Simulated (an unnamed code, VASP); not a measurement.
# La8: results and run times by method

The system is a slab of composition La8. A run at the r²SCAN level (8 atoms, 9×9×1 k mesh) needed 85 min in VASP, with 1 MPI rank on an Intel Xeon 6975P-C (Granite Rapids).

Cell: 8 atoms, edges of 3.783, 3.783 and 36.068 Å, angles of 90°, 90° and 120°. Single point with forces, stress and fields on a grid, run with VASP 6.6.1. Settings: plane waves to 520 eV with PAW (La); a 9×9×1 k mesh; no spin polarisation. r²SCAN took 85 min with 1 MPI rank on an Intel Xeon 6975P-C (Granite Rapids). Result: no gap, largest force 0.008 eV/Å.

The time of r²SCAN includes a first step with PBE, which took 16 min.

Starting cell: 8 atoms, edges of 3.783, 3.783 and 36.068 Å, angles of 90°, 90° and 120°. Its atoms' positions may differ from those above. Relaxation of the atoms, computed with the unnamed code. Further output: fields on a grid. Settings: plane waves to 500 eV with PAW; a 9×9×1 k mesh; no spin polarisation; r²SCAN. Result: no gap.

Another structure of this composition: 8 atoms, edges of 3.651, 3.651 and 36.932 Å, angles of 90°, 90° and 60°. Single point with forces, computed with the unnamed code. Settings: plane waves to 420 eV with PAW (an earlier set); a 10×10×1 k mesh; no spin polarisation; PBEsol. Result: no gap, largest force 0.262 eV/Å.

Each step of the r²SCAN (VASP) run was launched with `mpirun -np 1 vasp_std > vasp.out`.

Times are wall-clock times, each measured once on a host shared with other jobs, which makes it rough. The unnamed code was a development build of December 2026. Results belong to these settings; their convergence is not shown here.
